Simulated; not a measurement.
# What PBE and CCSD(T) cost for C2HOSi

C2HOSi has 5 atoms, and is taken here as neutral and with spin multiplicity 2. A run at the CCSD(T)/def2-TZVPP level (149 basis functions) finished in 61 s, on 2 threads of an AMD EPYC 7R43 (Zen 3).

Neighbour distances: Si–C 1.69 Å, C–O 1.16 Å, C–C 1.29 Å, Si–H 1.51 Å. Single points, run with an electronic-structure code. Settings: def2-TZVPP (149 functions); unrestricted. Each run used 2 threads of an AMD EPYC 7R43 (Zen 3).

| Method | Energy (hartree) | Correlation energy (hartree) | Wall time | Notes |
| --- | --- | --- | --- | --- |
| PBE-D4 | −441.18115 | – | 2.9 s |  |
| r²SCAN-D4 | −441.38697 | – | 4.6 s |  |
| B3LYP-D4 | −441.51774 | – | 2.8 s |  |
| PBE0-D4 | −441.19406 | – | 4.2 s |  |
| ωB97M-V | −441.41772 | – | 11 s |  |
| CCSD(T) | −440.73424 | −0.66421 | 61 s | 8 frozen orbitals |

No ratio to PBE-D4 is drawn for the higher levels, because of different settings or searches for a lower state.

The CCSD(T) run was launched with `dft run in.yaml --threads 2 --pin off --events-out ev --progress --plain --max-ram 4352MiB`.

Each time is the wall time of a single run on a shared host, where other jobs can slow it. The program was a development build of December 2026, and later builds may differ in speed. Unless noted, its times include a search for a lower state from other starts. Results belong to these settings; their convergence is not shown here.
